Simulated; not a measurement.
# What HF and r²SCAN cost for C2H2OSi

C2H2OSi (SMILES C=C=[Si][O-]) has 6 atoms, and is taken here with a charge of −1 and with spin multiplicity 2. A run at the r²SCAN-D4/def2-SVPD level (103 basis functions) finished in 1.4 s, on 2 threads of an Intel Xeon 6975P-C (Granite Rapids).

Neighbour distances: Si–O 1.54 Å, Si–C 1.79 Å, C–C 1.34 Å, C–H 1.10 to 1.11 Å. Single points, computed with an electronic-structure code. Settings: unrestricted. Each run used 2 threads of an Intel Xeon 6975P-C (Granite Rapids).

| Method | Basis | Energy (hartree) | Wall time | Notes |
| --- | --- | --- | --- | --- |
| r²SCAN-D4 | def2-SVPD (103 functions) | −441.77625 | 1.4 s | no search from other starts |
| HF | STO-3G (26 functions) | −435.05746 | 0.38 s |  |

No ratio is drawn from the two times, since the runs differ in settings. The highest filled level lies above zero in at least one run, where the extra charge is then held only by the finite basis. ⟨S²⟩ of the unrestricted determinant reaches 1.33, against 0.75 for a pure spin state.

The r²SCAN-D4/def2-SVPD run was launched with `dft run input.yaml --threads 2 --pin off --max-ram 4350MiB --events-out events.jsonl --progress --plain --runs-dir runs`.

Each time is the wall time of a single run on a host shared with other jobs, which makes it rough. The program was a development build of December 2026, and later builds may differ in speed. Unless noted, its times include a search for a lower state from other starts. The results hold for the settings shown, and need not be converged.
